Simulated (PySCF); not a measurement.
# C2H2N3: results and run times by method

C2H2N3 (SMILES [c]1cn[nH]n1) has 7 atoms, and is taken here as neutral and with spin multiplicity 2. A run at the HSE06/def2-TZVP level (167 basis functions) needed 29 s in PySCF, on 1 thread of an Arm Neoverse N1.

Neighbour distances include: N–N 1.31 to 1.32 Å, C–N 1.30 to 1.33 Å, C–C 1.40 Å, N–H 1.01 Å. Single points, computed with PySCF 2.14.0 (with in-house routines). Settings: def2-TZVP (167 functions); unrestricted; density fitting. Hardware for each run: 1 thread of an Arm Neoverse N1.
- TPSS-D3(BJ): 45 s; energy −241.67962 hartree, dipole 1.02 D
- r²SCAN-D3(BJ): 43 s; energy −241.50558 hartree, dipole 0.96 D
- HF: 6.8 s; energy −240.21089 hartree, dipole 0.63 D
- HSE06: 29 s; energy −241.37732 hartree, dipole 0.95 D
- M06-2X: 40 s; energy −241.53099 hartree, dipole 0.88 D
- TPSSh-D3(BJ): 40 s; energy −241.64701 hartree, dipole 0.98 D

At the same numerical settings on the same kind of machine, TPSSh-D3(BJ) took about 0.90 times as long as TPSS-D3(BJ). A ratio under one can come from fewer iterations or a quieter host. No ratio to TPSS-D3(BJ) is drawn for HSE06, since the runs differ in settings. ⟨S²⟩ of the unrestricted determinant reaches 1.03, against 0.75 for a pure spin state.

Each time is the wall time of a single run on a host shared with other jobs, which makes it rough. Results belong to these settings; their convergence is not shown here.
